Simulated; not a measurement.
How long does CCSD(T) take for C2H5NSe?

C2H5NSe (SMILES CC(N)=[Se]) has 9 atoms, and is taken here as neutral and with spin multiplicity 1. A run at the CCSD(T)/def2-TZVPP level (211 basis functions) finished in 2.0 min, on 4 threads of an Arm Neoverse V1. Every run below took under five minutes.

Neighbour distances include: C–Se 1.80 Å, C–N 1.33 Å, C–C 1.50 Å, N–H 1.01 Å. Single points, run with an electronic-structure code. Each one ran with 4 threads of an Arm Neoverse V1.

Method     Basis                       Energy (hartree)  Correlation energy (hartree)  HOMO–LUMO gap (eV)  Dipole (D)  Wall time  Notes
BLYP-D4    def2-TZVPP (211 functions)  −2535.57886       –                             2.62                –           2.1 s
revPBE-D4  def2-TZVPP (211 functions)  −2535.36860       –                             2.67                –           1.9 s
B97M-V     def2-TZVPP (211 functions)  −2535.13615       –                             3.16                –           9.0 s
r²SCAN-D4  def2-TZVPP (211 functions)  −2535.49566       –                             3.01                4.87        4.7 s      also forces
HSE06-D4   def2-TZVPP (211 functions)  −2535.14011       –                             3.85                –           3.5 s
LC-ωPBE    def2-TZVPP (211 functions)  −2535.16242       –                             9.36                –           2.9 s
PBE0-D4    def2-TZVPP (211 functions)  −2535.14484       –                             4.63                –           3.3 s
B2PLYP     def2-TZVPP (211 functions)  −2535.08794       –                             –                   –           7.0 s      12 frozen orbitals
MP2        def2-QZVPP (410 functions)  −2534.19904       −1.15318                      –                   –           31 s       12 frozen orbitals
RPA@PBE    def2-TZVPP (211 functions)  −2534.22841       −1.28680                      –                   –           6.5 s      12 frozen orbitals
CCSD(T)    def2-TZVPP (211 functions)  −2533.86587       −0.87365                      –                   –           2.0 min    12 frozen orbitals

At the same numerical settings on the same kind of machine, B97M-V/def2-TZVPP took about 4.4 times as long as BLYP-D4/def2-TZVPP, PBE0-D4/def2-TZVPP about 1.6 times and CCSD(T)/def2-TZVPP about 58 times. No ratio to BLYP-D4/def2-TZVPP is drawn for some of the others, because of different settings or possibly different loads on the hosts.

The CCSD(T)/def2-TZVPP run was launched with:
    dft run in.yaml --threads 4 --pin off --events-out ev --progress --plain --max-ram 10444MiB

Each time is the wall time of a single run on a shared host, where other jobs can slow it. The program was a development build of December 2026, and later builds may differ in speed. Unless noted, its times include a search for a lower state from other starts. Results belong to these settings; their convergence is not shown here.
